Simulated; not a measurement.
# What PBE and r²SCAN cost for PtNi3

The system is a crystal of composition PtNi3. A relaxation of cell and atoms at the r²SCAN level (4 atoms, 16×16×16 k mesh) needed 18 min, on 1 thread of an Arm Neoverse V2.

Starting cell: 4 atoms, space group I4/mmm, edges of 4.424 Å, angles of 131.6°, 131.6° and 70.9°, 11.87 Å³ per atom. Relaxations of cell and atoms, computed with an electronic-structure code. Further output: populations. Settings: spin-polarised.

| Method | Basis | k mesh | Relaxed volume (Å³/atom) | Gap (eV) | Net moment (μB) | Wall time | Hardware |
| --- | --- | --- | --- | --- | --- | --- | --- |
| PBE | PAW, 520 eV | 16×16×16 | 12.20 | none | 2.44 | 6.3 min | 4 threads, Arm Neoverse N1 |
| PBEsol | PAW, 520 eV | 16×16×16 | 11.65 | none | 2.35 | 7.4 min | 4 threads, Arm Neoverse N1 |
| r²SCAN | PAW, 500 eV | 16×16×16 | 11.87 | none | 2.80 | 18 min | 1 thread, Arm Neoverse V2 |
| r²SCAN | PAW, 500 eV | 18×18×18 | 11.87 | none | 2.80 | 3.4 min | 4 threads, Intel Xeon Platinum 8488C (Sapphire Rapids) |

No ratio to PBE is drawn for r²SCAN (16×16×16 mesh) or r²SCAN (18×18×18 mesh), since the runs differ in hardware and settings.

The r²SCAN (16×16×16 mesh) run was launched with `dft run input.yaml --threads 1 --pin off --max-ram 2560MiB --backend cpu --events-out ev --progress --plain --runs-dir out`.

Times are wall-clock times, each measured once on a host shared with other jobs, which makes it rough. The times of the program are those of a development build of December 2026. With spin, its times can include a search for a lower state. Some runs may not have reached the lowest state. Results belong to these settings; their convergence is not shown here.
